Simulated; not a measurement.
# What HF and r²SCAN cost for CH6Al2BF

CH6Al2BF has 11 atoms, and is taken here as neutral and with spin multiplicity 1. A run at the r²SCAN-D4/def2-SVP level (108 basis functions) needed 1.9 s, on 2 threads of an Arm Neoverse V2. Every run below took under ten seconds.

Neighbour distances include: Al–Al 2.71 Å, Al–F 1.67 Å, Al–C 2.01 Å, Al–B 2.05 to 2.06 Å. Single points, computed with an electronic-structure code. Each run used 2 threads of an Arm Neoverse V2.
- r²SCAN-D4 (def2-SVP, 108 functions; no search from other starts): 1.9 s; energy −650.87597 hartree
- HF (STO-3G, 39 functions): 0.12 s; energy −641.31779 hartree

No ratio is drawn from the two times, since the runs differ in settings.

The r²SCAN-D4/def2-SVP run was launched with `dft run input.yaml --threads 2 --pin off --max-ram 4350MiB --events-out events.jsonl --progress --plain --runs-dir runs`.

Each time is the wall time of a single run on a host shared with other jobs, which makes it rough. The program was a development build of December 2026, and later builds may differ in speed. Unless noted, its times include a search for a lower state from other starts. The results hold for the settings shown, and need not be converged.
